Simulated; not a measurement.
# The cost of calculations on Zn16HS15

The system is a supercell of composition Zn16HS15 with a charge of −1 per cell. A run at the HSE06 level (32 atoms, 1×1×1 shifted k mesh) finished in 53 s, on 8 threads of an Arm Neoverse V2, building on an earlier run. Every run below took under a minute.

Cell: 32 atoms, edges of 9.429 Å, angles of 109.5°, 20.16 Å³ per atom. Single points with forces, run with an electronic-structure code. Settings: a 1×1×1 shifted k mesh; no spin polarisation. Hardware for each run: 8 threads of an Arm Neoverse V2.

| Method | Basis | Gap (eV) | Largest force (eV/Å) | Wall time | Notes |
| --- | --- | --- | --- | --- | --- |
| PBE | PAW (an earlier set), 550 eV | 2.06 | 0.022 | 7.5 s |  |
| r²SCAN | PAW (an earlier set), 500 eV | 2.41 | 0.100 | 9.0 s |  |
| HSE06 | PAW (an earlier set), 420 eV | – | 0.098 | 53 s | started from an earlier run; also populations and analysis of states |

No ratio to PBE is drawn for r²SCAN or HSE06, since the runs differ in settings. At one k point in this cell, the results of HSE06 may be off.

The HSE06 run was launched with `dft run input.yaml --threads 8 --pin off --max-ram 19783MiB --backend cpu --events-out ev --progress --plain --runs-dir out`.

Times are wall-clock times, each measured once on a shared host, where other jobs can slow it. The times of the program are those of a development build of December 2026. Gaps lie between the cell's highest filled and lowest empty level on the k mesh. The 1×1×1 mesh is coarse, and a denser one would cost more. Results belong to these settings; their convergence is not shown here.
